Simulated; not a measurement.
# What PBE and MP2 cost for C2H6CoO2

C2H6CoO2 has 11 atoms, and is taken here as neutral and with spin multiplicity 2. A run at the MP2/def2-TZVP level (205 basis functions) needed 9.5 s, on 4 threads of an AMD EPYC 9R14 (Zen 4), building on an earlier run. Every run below took under a minute.

Neighbour distances: Co–O 1.70 Å, C–O 1.37 Å, C–H 1.11 Å. Single points, computed with an electronic-structure code. Settings: unrestricted; no search from other starts; started from an earlier run. Hardware for each run: 4 threads of an AMD EPYC 9R14 (Zen 4).

| Method | Basis | Energy (hartree) | Correlation energy (hartree) | Wall time | Notes |
| --- | --- | --- | --- | --- | --- |
| PBE-D4 | def2-TZVP (205 functions) | −1612.64996 | – | 12 s |  |
| r²SCAN-D4 | def2-TZVP (205 functions) | −1613.00121 | – | 21 s |  |
| HF | STO-3G (44 functions) | −1592.33816 | – | 4.2 s |  |
| HSE06-D4 | def2-TZVP (205 functions) | −1612.61671 | – | 12 s |  |
| PBE0-D4 | def2-TZVP (205 functions) | −1612.63405 | – | 24 s |  |
| ωB97M-V | def2-TZVP (205 functions) | −1612.94214 | – | 44 s |  |
| PBE-QIDH | def2-TZVP (205 functions) | −1612.38831 | – | 28 s | 9 frozen orbitals |
| MP2 | def2-TZVP (205 functions) | −1611.70249 | −1.30397 | 9.5 s | 9 frozen orbitals |

No ratio to PBE-D4/def2-TZVP is drawn for the higher levels, because of a start from an earlier run. ⟨S²⟩ of the unrestricted determinant reaches 2.23, against 0.75 for a pure spin state.

The MP2/def2-TZVP run was launched with `dft run in.yaml --threads 4 --pin off --events-out ev --progress --plain --max-ram 8704MiB`.

Times are wall-clock times, each measured once on a host shared with other jobs, which makes it rough. The program was a development build of December 2026, and later builds may differ in speed. The results hold for the settings shown, and need not be converged.
